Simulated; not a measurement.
CHBSi: results and run times by method

CHBSi has 4 atoms, and is taken here as neutral and with spin multiplicity 3, which need not be its ground state. A run at the CCSDT(Q)/cc-pVDZ level (51 basis functions) finished in 79 s, on 1 thread of an Arm Neoverse V2.

Neighbour distances: B–Si 1.91 Å, B–C 1.40 Å, Si–H 1.52 Å. Single points, computed with an electronic-structure code. Settings: cc-pVDZ (51 functions). Hardware for each run: 1 thread of an Arm Neoverse V2.

Method            Energy (hartree)  Correlation energy (hartree)  Wall time  Notes
LDA               −350.96024        –                             2.6 s      unrestricted
PBE               −352.53911        –                             7.5 s      unrestricted
r²SCAN            −352.71242        –                             15 s       unrestricted
HF                −351.84847        –                             3.0 s      unrestricted
B3LYP             −352.79752        –                             2.7 s      unrestricted
PBE0              −352.56637        –                             2.8 s      unrestricted
ωB97M-V           −352.72238        –                             19 s       unrestricted
B2PLYP            −352.57276        –                             9.0 s      7 frozen orbitals; unrestricted
MP2               −352.04777        −0.19929                      6.0 s      7 frozen orbitals; unrestricted; also forces
RPA@PBE           −352.25830        −0.48403                      8.5 s      7 frozen orbitals; unrestricted
SC-NEVPT2(10,10)  −352.07099        –                             53 s       frozen core; restricted open-shell
CCSD(T)           −352.11984        −0.29574                      16 s       7 frozen orbitals; restricted open-shell
CCSDT(Q)          −352.12542        −0.30132                      79 s       7 frozen orbitals; restricted open-shell

No ratio to PBE is drawn for the higher levels, because of different settings or searches for a lower state. ⟨S²⟩ of the unrestricted determinant reaches 2.66, against 2.00 for a pure spin state. CCSDT(Q) lies 5.58 millihartree below CCSD(T). The T1 diagnostic reaches 0.070, so coupled cluster is less dependable here than usual.

The CCSDT(Q) run was launched with:
    dft run in.yaml --threads 1 --pin off --events-out ev --progress --plain --max-ram 2393MiB

Each time is the wall time of a single run on a host shared with other jobs, which makes it rough. The times of the program are those of a development build of December 2026. Unless noted, its times include a search for a lower state from other starts. Results belong to these settings; their convergence is not shown here.
